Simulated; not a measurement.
The cost of calculations on FeO

The system is a crystal of composition FeO. A run at the r²SCAN level (4 atoms, 12×12×6 k mesh) needed 78 s, on 1 thread of an Intel Xeon Platinum 8259CL (Cascade Lake), building on an earlier run. Every run below took under five minutes.

Starting cell: 4 atoms, space group P6_3mc, edges of 3.094, 3.094 and 5.733 Å, angles of 90°, 90° and 120°, 11.88 Å³ per atom. Relaxation of cell and atoms, computed with an electronic-structure code. Further output: populations. Settings: plane waves to 420 eV with PAW; an 18×18×8 k mesh; spin-polarised. PBE took 3.9 min on 1 thread of an Arm Neoverse V2. Result: relaxed volume 11.86 Å³/atom, no gap, net moment 8.00 μB.

Another cell: 4 atoms, space group P6_3mc, edges of 3.006, 3.006 and 5.823 Å, angles of 90°, 90° and 120°, 11.39 Å³ per atom. Single point with forces, stress, bands on a path and populations, computed with an electronic-structure code. Settings: plane waves to 500 eV with PAW; a 12×12×6 k mesh; spin-polarised; started from an earlier run. r²SCAN took 78 s on 1 thread of an Intel Xeon Platinum 8259CL (Cascade Lake). Result: gap 0.13 eV, pressure 0.0 GPa, net moment 8.00 μB.

The r²SCAN run was launched with:
    dft run input.yaml --threads 1 --pin off --max-ram 2560MiB --backend cpu --events-out ev --progress --plain --runs-dir out

Each time is the wall time of a single run on a shared host, where other jobs can slow it. The times of the program are those of a development build of December 2026. With spin, its times can include a search for a lower state. Gaps are read on the k mesh, which can miss the band edges. Some runs may not have reached the lowest state. Results belong to these settings; their convergence is not shown here.
